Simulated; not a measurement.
AlAsH4S at 2 levels of theory: results, times and hardware

AlAsH4S (SMILES [AlH2][AsH]S) has 7 atoms, and is taken here as neutral and with spin multiplicity 1. A geometry optimisation at the r²SCAN-D4/def2-SVP level (88 basis functions) took 36 s, on 2 threads of an Intel Xeon Platinum 8488C (Sapphire Rapids).

Neighbour distances at the start include: As–S 2.25 Å, Al–As 2.39 Å, As–H 1.58 Å, S–H 1.46 Å. Geometry optimisations, computed with an electronic-structure code. Settings: def2-SVP (88 functions).

Method     Energy (hartree)  Dipole (D)  Wall time  Hardware
PBE-D4     −2877.79521       1.64        44 s       2 threads, Arm Neoverse N1
r²SCAN-D4  −2878.37000       0.81        36 s       2 threads, Intel Xeon Platinum 8488C (Sapphire Rapids)

No ratio is drawn from the two times, since the runs differ in hardware and settings.

The r²SCAN-D4 run was launched with:
    dft run input.yaml --threads 2 --pin off --max-ram 3072MiB --backend cpu --events-out ev --progress --plain --runs-dir out

Times are wall-clock times, each measured once on a shared host, where other jobs can slow it. The program was a development build of December 2026, and later builds may differ in speed. Unless noted, its times include a search for a lower state from other starts. Results belong to these settings; their convergence is not shown here.
